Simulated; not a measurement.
# What PBE and MP2 cost for C4H14I2P2Pt

C4H14I2P2Pt has 23 atoms, and is taken here as neutral and with spin multiplicity 3, which need not be its ground state. A run at the MP2/def2-SVP level (246 basis functions) needed 19 s, on 6 threads of an Intel Xeon at 2.7 GHz, building on an earlier run. Every run below took under a minute.

Neighbour distances include: Pt–I 2.78 Å, Pt–P 2.33 Å, C–P 1.83 Å, P–H 1.42 Å. Single points, run with an electronic-structure code. Settings: unrestricted; no search from other starts; core potential; started from an earlier run. Each one ran with 6 threads of an Intel Xeon at 2.7 GHz.

| Method | Basis | Energy (hartree) | Correlation energy (hartree) | Wall time | Notes |
| --- | --- | --- | --- | --- | --- |
| LDA | def2-TZVP (422 functions) | −1553.51223 | – | 8.0 s |  |
| PBE-D4 | def2-TZVP (422 functions) | −1558.06719 | – | 11 s |  |
| r²SCAN-D4 | def2-TZVP (422 functions) | −1558.71615 | – | 21 s |  |
| PBE0-D4 | def2-TZVP (422 functions) | −1558.15309 | – | 33 s |  |
| MP2 | def2-SVP (246 functions) | −1554.07576 | −1.46294 | 19 s | 22 frozen orbitals |

No ratio to PBE-D4/def2-TZVP is drawn for r²SCAN-D4/def2-TZVP, PBE0-D4/def2-TZVP or MP2/def2-SVP, because of different settings or a start from an earlier run.

The MP2/def2-SVP run was launched with `dft run in.yaml --threads 6 --pin off --events-out ev --progress --plain --max-ram 7833MiB`.

Each time is the wall time of a single run on a host shared with other jobs, which makes it rough. The program was a development build of December 2026, and later builds may differ in speed. The results hold for the settings shown, and need not be converged.
